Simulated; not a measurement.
# Fe2S at 3 levels of theory: results, times and hardware

Fe2S has 3 atoms, and is taken here with a charge of −1 and with spin multiplicity 2. A run at the PBE0-D4/def2-TZVPD level (142 basis functions) finished in 2.1 min, on 4 threads of an AMD EPYC 7B13 (Zen 3). Every run below took under five minutes.

Neighbour distances: Fe–Fe 2.23 Å, Fe–S 2.10 Å. Single points, computed with an electronic-structure code. Settings: def2-TZVPD (142 functions); unrestricted. Each run used 4 threads of an AMD EPYC 7B13 (Zen 3).

| Method | Energy (hartree) | Wall time | Notes |
| --- | --- | --- | --- |
| PBE-D4 | −2925.08559 | 8.0 s | no search from other starts; started from an earlier run |
| r²SCAN-D4 | −2925.64843 | 26 s | no search from other starts; started from an earlier run |
| PBE0-D4 | −2925.10312 | 2.1 min |  |

No ratio to PBE-D4 is drawn for r²SCAN-D4 or PBE0-D4, because of different settings or a start from an earlier run. The highest filled level lies above zero in at least one run, where the extra charge is then held only by the finite basis. ⟨S²⟩ of the unrestricted determinant reaches 4.30, against 0.75 for a pure spin state.

The PBE0-D4 run was launched with `dft run in.yaml --threads 4 --pin off --events-out ev --progress --plain --max-ram 3916MiB`.

Each time is the wall time of a single run on a host shared with other jobs, which makes it rough. The times of the program are those of a development build of December 2026. Unless noted, its times include a search for a lower state from other starts. Results belong to these settings; their convergence is not shown here.
